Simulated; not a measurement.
# What PBE and PBE0 cost for Ga2Al3

Ga2Al3 has 5 atoms, and is taken here as neutral and with spin multiplicity 2. A run at the PBE0-D4/def2-TZVP level (207 basis functions) needed 26 s, on 4 threads of an Arm Neoverse V2. Every run below took under a minute.

Neighbour distances: Ga–Al 2.40 to 2.77 Å, Al–Al 2.55 Å. Single points, computed with an electronic-structure code. Settings: def2-TZVP (207 functions); unrestricted; no search from other starts. Hardware for each run: 4 threads of an Arm Neoverse V2.

| Method | Energy (hartree) | Wall time | Notes |
| --- | --- | --- | --- |
| PBE-D4 | −4576.04200 | 7.0 s | started from an earlier run |
| r²SCAN-D4 | −4576.89820 | 48 s | started from an earlier run |
| PBE0-D4 | −4576.15875 | 26 s |  |

No ratio to PBE-D4 is drawn for r²SCAN-D4 or PBE0-D4, because of different settings or a start from an earlier run.

The PBE0-D4 run was launched with `dft run in.yaml --threads 4 --pin off --events-out ev --progress --plain --max-ram 4787MiB`.

Each time is the wall time of a single run on a shared host, where other jobs can slow it. The times of the program are those of a development build of December 2026. The results hold for the settings shown, and need not be converged.
